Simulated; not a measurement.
C3H7GeNSi: results and run times by method

C3H7GeNSi (SMILES C=[CH][GeH]([SiH3])[C]#N) has 13 atoms, and is taken here as neutral and with spin multiplicity 1. A run at the CCSD(T)/def2-SVP level (141 basis functions) needed 85 s, on 2 threads of an AMD EPYC (Zen 3). Every run below took under five minutes.

Neighbour distances include: Ge–Si 2.39 Å, Ge–C 1.93 to 1.94 Å, C–N 1.16 Å, C–C 1.34 Å. Single points, run with an electronic-structure code. Each one ran with 2 threads of an AMD EPYC (Zen 3).

Method   Basis                       Energy (hartree)  Correlation energy (hartree)  Wall time  Notes
MP2      def2-TZVPP (312 functions)  −2537.51923       −1.03893                      36 s       18 frozen orbitals
CCSD(T)  def2-SVP (141 functions)    −2536.87121       −0.95572                      85 s       18 frozen orbitals

No ratio is drawn from the two times, since the runs differ in settings.

Another geometry was used too. Neighbour distances include: Ge–Si 2.36 Å, Ge–C 1.92 to 1.96 Å, C–N 1.15 Å, C–C 1.32 Å. Single point, computed with an electronic-structure code. Settings: def2-SVP (141 functions); no search from other starts. r²SCAN-D4 took 6.6 s on 2 threads of an AMD EPYC (Zen 3). Result: energy −2539.11251 hartree, HOMO–LUMO gap 5.81 eV.

The CCSD(T)/def2-SVP run was launched with:
    dft run input.yaml --threads 2 --pin off --max-ram 5220MiB --events-out events.jsonl --progress --plain --runs-dir runs

Times are wall-clock times, each measured once on a host shared with other jobs, which makes it rough. The times of the program are those of a development build of December 2026. Unless noted, its times include a search for a lower state from other starts. The results hold for the settings shown, and need not be converged.
